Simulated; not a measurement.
# What HF and r²SCAN cost for C3H11BKN

C3H11BKN has 17 atoms, and is taken here as neutral and with spin multiplicity 1. A run at the r²SCAN-D4/def2-SVP level (149 basis functions) finished in 3.6 s, on 2 threads of an Intel Xeon Platinum 8488C (Sapphire Rapids). Every run below took under ten seconds.

Neighbour distances include: K–N 2.58 Å, K–B 2.49 Å, C–N 1.45 Å, B–N 1.59 Å. Single points, run with an electronic-structure code. Each one ran with 2 threads of an Intel Xeon Platinum 8488C (Sapphire Rapids).

| Method | Basis | Energy (hartree) | Wall time | Notes |
| --- | --- | --- | --- | --- |
| r²SCAN-D4 | def2-SVP (149 functions) | −800.11046 | 3.6 s | no search from other starts |
| HF | STO-3G (49 functions) | −789.86184 | 0.48 s |  |

No ratio is drawn from the two times, since the runs differ in settings.

The r²SCAN-D4/def2-SVP run was launched with `dft run input.yaml --threads 2 --pin off --max-ram 4350MiB --events-out events.jsonl --progress --plain --runs-dir runs`.

Each time is the wall time of a single run on a shared host, where other jobs can slow it. The program was a development build of December 2026, and later builds may differ in speed. Unless noted, its times include a search for a lower state from other starts. Results belong to these settings; their convergence is not shown here.
